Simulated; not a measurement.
The cost of calculations on C2H9NOSi3

C2H9NOSi3 (SMILES C[SiH](O[SiH3])[SiH2]C#N) has 16 atoms, and is taken here as neutral and with spin multiplicity 1. A run at the CCSD(T)/def2-SVP level (155 basis functions) needed 38 s, on 4 threads of an Arm Neoverse V1. Every run below took under a minute.

Neighbour distances include: Si–Si 2.37 Å, Si–O 1.66 Å, Si–C 1.87 Å, C–N 1.16 Å. Single points, computed with an electronic-structure code. Each one ran with 4 threads of an Arm Neoverse V1.

Method   Basis                       Energy (hartree)  Correlation energy (hartree)  Wall time  Notes
MP2      def2-TZVPP (376 functions)  −1078.42518       −1.11087                      14 s       19 frozen orbitals
CCSD(T)  def2-SVP (155 functions)    −1077.74606       −0.99867                      38 s       19 frozen orbitals

No cost ratio is given, since the runs differ in settings.

Another geometry was used too. Neighbour distances include: Si–Si 2.31 Å, Si–O 1.62 to 1.63 Å, Si–C 1.87 to 1.90 Å, C–N 1.15 Å. Single point, computed with an electronic-structure code. Settings: def2-SVP (155 functions); no search from other starts. r²SCAN-D4 took 2.7 s on 4 threads of an Arm Neoverse V1. Result: energy −1079.51410 hartree.

The CCSD(T)/def2-SVP run was launched with:
    dft run input.yaml --threads 4 --pin off --max-ram 7830MiB --events-out events.jsonl --progress --plain --runs-dir runs

Times are wall-clock times, each measured once on a host shared with other jobs, which makes it rough. The program was a development build of December 2026, and later builds may differ in speed. Unless noted, its times include a search for a lower state from other starts. Results belong to these settings; their convergence is not shown here.
